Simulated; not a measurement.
# TaIn at 2 levels of theory: results, times and hardware

The system is a crystal of composition TaIn. A run at the r²SCAN level (4 atoms, 10×10×6 k mesh) took 48 s, on 1 thread of an Intel Xeon at 2.5 GHz (Skylake/Cascade Lake). Every run below took under five minutes.

Cell: 4 atoms, space group P4/nmm, edges of 3.631, 3.631 and 6.223 Å, angles of 90°, 20.51 Å³ per atom. Single points with forces and stress, run with an electronic-structure code. Settings: a 10×10×6 k mesh; no spin polarisation. Each run used 1 thread of an Intel Xeon at 2.5 GHz (Skylake/Cascade Lake).

| Method | Basis | Gap (eV) | Pressure (GPa) | Largest force (eV/Å) | Wall time | Notes |
| --- | --- | --- | --- | --- | --- | --- |
| PBE | PAW, 420 eV | none | 0.0 | 0.000 | 2.8 min | also bands on a path, DOS, Bader charges, populations and fields on a grid |
| r²SCAN | PAW, 500 eV | none | −2.7 | 0.055 | 48 s |  |

No cost ratio is given, since the runs differ in settings.

The r²SCAN run was launched with `dft run input.yaml --threads 1 --pin off --max-ram 2560MiB --backend cpu --events-out ev --progress --plain --runs-dir out`.

Times are wall-clock times, each measured once on a host shared with other jobs, which makes it rough. The program was a development build of December 2026, and later builds may differ in speed. Results belong to these settings; their convergence is not shown here.
